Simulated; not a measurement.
# What PBE and HSE06 cost for W18S35O

The system is a supercell of composition W18S35O with a charge of +1 per cell. A run at the HSE06 level (54 atoms, 1×1×1 shifted k mesh) needed 72 s, on one NVIDIA H100 GPU and 2 threads of an AMD EPYC 7R13 (Zen 3), building on an earlier run. Every run below took under five minutes.

Cell: 54 atoms, edges of 9.381, 9.381 and 12.165 Å, angles of 90°, 90° and 120°, 17.17 Å³ per atom. Single points with forces, run with an electronic-structure code. Settings: a 1×1×1 shifted k mesh; spin-polarised; total moment held. Each run used one NVIDIA H100 GPU and 2 threads of an AMD EPYC 7R13 (Zen 3).

| Method | Basis | Gap (eV) | Largest force (eV/Å) | Net moment (μB) | Wall time | Notes |
| --- | --- | --- | --- | --- | --- | --- |
| PBE | PAW (an earlier set), 550 eV | 0.05 | 0.019 | 1.00 | 4.5 s |  |
| r²SCAN | PAW (an earlier set), 500 eV | 0.08 | 0.343 | 1.00 | 12 s |  |
| HSE06 | PAW (an earlier set), 420 eV | 0.32 | 0.640 | 1.00 | 72 s | started from an earlier run; also populations, field gradients and analysis of states |

No ratio to PBE is drawn for r²SCAN or HSE06, since the runs differ in settings. At one k point in this cell, the results of HSE06 may be off.

Each time is the wall time of a single run on a shared host, where other jobs can slow it. Other jobs may have used the GPU too. The program was a development build of December 2026, and later builds may differ in speed. With spin, its times can include a search for a lower state. Gaps lie between the cell's highest filled and lowest empty level on the k mesh. The 1×1×1 mesh is coarse, and a denser one would cost more. The results hold for the settings shown, and need not be converged.
